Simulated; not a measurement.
# How long does CCSD(T) take for Pd2Ag?

Pd2Ag has 3 atoms, and is taken here with a charge of −1 and with spin multiplicity 3, which need not be its ground state. A run at the CCSD(T)/def2-TZVPD level (120 basis functions) finished in 83 s, on 4 threads of an Arm Neoverse V2, building on an earlier run. Every run below took under five minutes.

Neighbour distances: Pd–Ag 2.68 Å, Pd–Pd 2.44 Å. Single points, computed with an electronic-structure code. Settings: def2-TZVPD (120 functions); unrestricted; no search from other starts; core potential; started from an earlier run. Each run used 4 threads of an Arm Neoverse V2.

| Method | Energy (hartree) | Correlation energy (hartree) | Wall time | Notes |
| --- | --- | --- | --- | --- |
| PBE-D4 | −402.93449 | – | 2.6 s |  |
| r²SCAN-D4 | −403.00217 | – | 7.0 s |  |
| B3LYP-D4 | −403.01490 | – | 6.5 s |  |
| ωB97M-V | −402.60906 | – | 39 s |  |
| ωB97X-V | −402.72009 | – | 34 s |  |
| B2PLYP | −402.41081 | – | 14 s | no frozen orbitals |
| RPA@PBE | −402.06663 | −1.96990 | 3.9 s | no frozen orbitals |
| CCSD(T) | −401.62600 | −1.42155 | 83 s | no frozen orbitals |

No ratio to PBE-D4 is drawn for the higher levels, because of different settings or a start from an earlier run. The highest filled level lies above zero in at least one run, where the extra charge is then held only by the finite basis. ⟨S²⟩ of the unrestricted determinant reaches 2.18, against 2.00 for a pure spin state. The T1 diagnostic reaches 0.046, so coupled cluster is less dependable here than usual.

The CCSD(T) run was launched with `dft run in.yaml --threads 4 --pin off --events-out ev --progress --plain --max-ram 3916MiB`.

Times are wall-clock times, each measured once on a host shared with other jobs, which makes it rough. The times of the program are those of a development build of December 2026. The results hold for the settings shown, and need not be converged.
